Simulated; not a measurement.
# C2H5AlSn at 2 levels of theory: results, times and hardware

C2H5AlSn has 9 atoms, and is taken here as neutral and with spin multiplicity 1. A run at the r²SCAN-D4/def2-SVP level (97 basis functions) needed 4.2 s, on 2 threads of an Intel Xeon at 2.5 GHz (Skylake/Cascade Lake). Every run below took under ten seconds.

Neighbour distances include: Al–Sn 2.80 Å, Sn–C 2.00 Å, Al–C 2.03 Å, C–C 1.50 Å. Single points, run with an electronic-structure code. Each one ran with 2 threads of an Intel Xeon at 2.5 GHz (Skylake/Cascade Lake).

| Method | Basis | Energy (hartree) | HOMO–LUMO gap (eV) | Wall time | Notes |
| --- | --- | --- | --- | --- | --- |
| r²SCAN-D4 | def2-SVP (97 functions) | −535.72518 | 1.17 | 4.2 s | no search from other starts; core potential |
| HF | STO-3G (51 functions) | −6279.88662 | – | 2.0 s |  |

No ratio is drawn from the two times, since the runs differ in settings.

The r²SCAN-D4/def2-SVP run was launched with `dft run input.yaml --threads 2 --pin off --max-ram 4350MiB --events-out events.jsonl --progress --plain --runs-dir runs`.

Times are wall-clock times, each measured once on a shared host, where other jobs can slow it. The program was a development build of December 2026, and later builds may differ in speed. Unless noted, its times include a search for a lower state from other starts. Results belong to these settings; their convergence is not shown here.
